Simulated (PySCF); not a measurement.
# C8H15B: results and run times by method

C8H15B (SMILES C=CCC1CBCCC1) has 24 atoms, and is taken here as neutral and with spin multiplicity 1. An NMR calculation at the PBE0/pcSseg-1 level (228 basis functions) needed 57 s in PySCF, on 1 thread of an Arm Neoverse V2. Every run below took under a minute.

Neighbour distances: C–C 1.33 to 1.53 Å, B–C 1.56 Å, C–H 1.09 to 1.12 Å, B–H 1.22 Å. NMR calculations, computed with PySCF 2.14.0 (with in-house routines). Settings: pcSseg-1 (228 functions); density fitting. Each run used 1 thread of an Arm Neoverse V2.
- PBE0 (also field gradients and fields on a grid): 57 s; mean C shielding 123.6 ppm, mean H shielding 28.58 ppm, HOMO–LUMO gap 6.62 eV
- mPW1PW91: 46 s; mean C shielding 122.9 ppm, mean H shielding 28.65 ppm, HOMO–LUMO gap 6.65 eV

No cost ratio is given, since the runs differ in settings.

Times are wall-clock times, each measured once on a shared host, where other jobs can slow it. The results hold for the settings shown, and need not be converged.
